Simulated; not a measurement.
# Timings for Al36N35O: PBE, HSE06 and more

The system is a supercell of composition Al36N35O. A run at the HSE06 level (72 atoms, 1×1×1 shifted k mesh) finished in 3.4 min, on 8 threads of an Arm Neoverse V1, building on an earlier run. Every run below took under five minutes.

Cell: 72 atoms, edges of 9.389, 9.389 and 10.035 Å, angles of 90°, 90° and 120°, 10.64 Å³ per atom. Single points with forces, run with an electronic-structure code. Settings: spin-polarised; total moment held. Hardware for each run: 8 threads of an Arm Neoverse V1.

| Method | Basis | k mesh | Gap (eV) | Largest force (eV/Å) | Net moment (μB) | Wall time | Notes |
| --- | --- | --- | --- | --- | --- | --- | --- |
| PBE | PAW (an earlier set), 420 eV | 2×2×2 shifted | 0.53 | 0.123 | 1.00 | 62 s | started from an earlier run; also populations, field gradients and analysis of states |
| r²SCAN | PAW (an earlier set), 500 eV | 1×1×1 shifted | 1.32 | 0.244 | 1.00 | 30 s |  |
| HSE06 | PAW (an earlier set), 420 eV | 1×1×1 shifted | 1.72 | 0.240 | 1.00 | 3.4 min | started from an earlier run; also populations, field gradients and analysis of states |

No ratio to PBE is drawn for r²SCAN or HSE06, since the runs differ in settings.

The HSE06 run was launched with `dft run input.yaml --threads 8 --pin off --max-ram 19783MiB --backend cpu --events-out ev --progress --plain --runs-dir out`.

Each time is the wall time of a single run on a host shared with other jobs, which makes it rough. The times of the program are those of a development build of December 2026. With spin, its times can include a search for a lower state. Gaps lie between the cell's highest filled and lowest empty level on the k mesh. The 1×1×1 mesh is coarse, and a denser one would cost more. The results hold for the settings shown, and need not be converged.
